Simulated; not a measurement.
# Timings for LiCrCl3: PBE and r²SCAN

The system is a crystal of composition LiCrCl3. A run at the r²SCAN level (5 atoms, 8×8×8 k mesh) finished in 3.4 min, on 1 thread of an Intel Xeon 6975P-C (Granite Rapids). Every run below took under five minutes.

Cell: 5 atoms, space group P4/mmm, edges of 5.013, 5.013 and 4.877 Å, angles of 90°, 24.52 Å³ per atom. Single points with forces, stress, bands on a path, DOS, Bader charges, populations and fields on a grid, computed with an electronic-structure code. Settings: an 8×8×8 k mesh; spin-polarised. Each one ran with 1 thread of an Intel Xeon 6975P-C (Granite Rapids).

| Method | Basis | Gap (eV) | Pressure (GPa) | Net moment (μB) | Wall time | Notes |
| --- | --- | --- | --- | --- | --- | --- |
| PBE | PAW, 420 eV | none | 0.0 | 4.00 | 97 s | started from an earlier run |
| r²SCAN | PAW, 500 eV | none | −0.4 | 4.00 | 3.4 min |  |

No ratio is drawn from the two times, since the runs differ in settings.

The r²SCAN run was launched with `dft run input.yaml --threads 1 --pin off --max-ram 2560MiB --backend cpu --events-out ev --progress --plain --runs-dir out`.

Times are wall-clock times, each measured once on a host shared with other jobs, which makes it rough. The program was a development build of December 2026, and later builds may differ in speed. With spin, its times can include a search for a lower state. Some runs may not have reached the lowest state. The results hold for the settings shown, and need not be converged.
